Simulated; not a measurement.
# C4H11AlGe: results and run times by method

C4H11AlGe (SMILES C=[CH][Al]([CH3])[CH2][GeH3]) has 17 atoms, and is taken here as neutral and with spin multiplicity 1. A run at the CCSD(T)/def2-SVP level (161 basis functions) finished in 2.2 min, on 2 threads of an Intel Xeon at 2.5 GHz (Skylake/Cascade Lake).

Neighbour distances include: Ge–C 1.97 Å, Al–C 1.96 to 1.97 Å, C–C 1.35 Å, Ge–H 1.55 Å. Single points, run with an electronic-structure code. Each one ran with 2 threads of an Intel Xeon at 2.5 GHz (Skylake/Cascade Lake).

| Method | Basis | Energy (hartree) | Correlation energy (hartree) | Wall time | Notes |
| --- | --- | --- | --- | --- | --- |
| MP2 | def2-TZVPP (368 functions) | −2476.23602 | −1.02170 | 77 s | 18 frozen orbitals |
| CCSD(T) | def2-SVP (161 functions) | −2475.64608 | −0.95302 | 2.2 min | 18 frozen orbitals |

No ratio is drawn from the two times, since the runs differ in settings.

Another geometry was used too. Neighbour distances include: Ge–C 1.97 Å, Al–C 1.98 to 2.00 Å, C–C 1.33 Å, Ge–H 1.50 to 1.51 Å. Single point, run with an electronic-structure code. Settings: def2-SVP (161 functions); no search from other starts. r²SCAN-D4 took 7.5 s on 2 threads of an Intel Xeon at 2.5 GHz (Skylake/Cascade Lake). Result: energy −2477.86755 hartree, HOMO–LUMO gap 4.72 eV.

The CCSD(T)/def2-SVP run was launched with `dft run input.yaml --threads 2 --pin off --max-ram 5220MiB --events-out events.jsonl --progress --plain --runs-dir runs`.

Times are wall-clock times, each measured once on a host shared with other jobs, which makes it rough. The program was a development build of December 2026, and later builds may differ in speed. Unless noted, its times include a search for a lower state from other starts. The results hold for the settings shown, and need not be converged.
